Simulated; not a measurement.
# What PBEsol and HSE06 cost for BeB31N32

The system is a supercell of composition BeB31N32 with a charge of −1 per cell. A run at the HSE06 level (64 atoms, 1×1×1 shifted k mesh) finished in 4.6 s, on one NVIDIA GB200 GPU and 8 threads of an Arm Neoverse V2. Every run below took under ten seconds.

Cell: 64 atoms, edges of 7.212 Å, angles of 90°, 5.86 Å³ per atom. Single point with forces, populations and analysis of states, computed with an electronic-structure code. Settings: plane waves to 420 eV with PAW; a 1×1×1 shifted k mesh; no spin polarisation; symmetry off. HSE06 took 4.6 s on one NVIDIA GB200 GPU and 8 threads of an Arm Neoverse V2. Result: gap 7.30 eV, largest force 0.041 eV/Å.

Starting cell: 64 atoms, edges of 7.212 Å, angles of 90°, 5.86 Å³ per atom. Its atoms' positions may differ from those above. Relaxation of the atoms, run with an electronic-structure code. Further output: populations. Settings: plane waves to 420 eV with PAW; a 1×1×1 shifted k mesh; no spin polarisation; symmetry off. PBEsol took 3.2 s on one NVIDIA GB200 GPU and 8 threads of an Arm Neoverse V2. Result: gap 5.68 eV.

The HSE06 run was launched with `dft run in.yaml --threads 8 --pin off --max-ram 118750MiB --runs-dir r --events-out ev --progress --plain --backend cuda --devices 0, --max-vram 170GiB`.

Each time is the wall time of a single run on a shared host, where other jobs can slow it. Other jobs may have used the GPU too. The times of the program are those of a development build of December 2026. Gaps lie between the cell's highest filled and lowest empty level on the k mesh. The 1×1×1 mesh is coarse, and a denser one would cost more. Results belong to these settings; their convergence is not shown here.
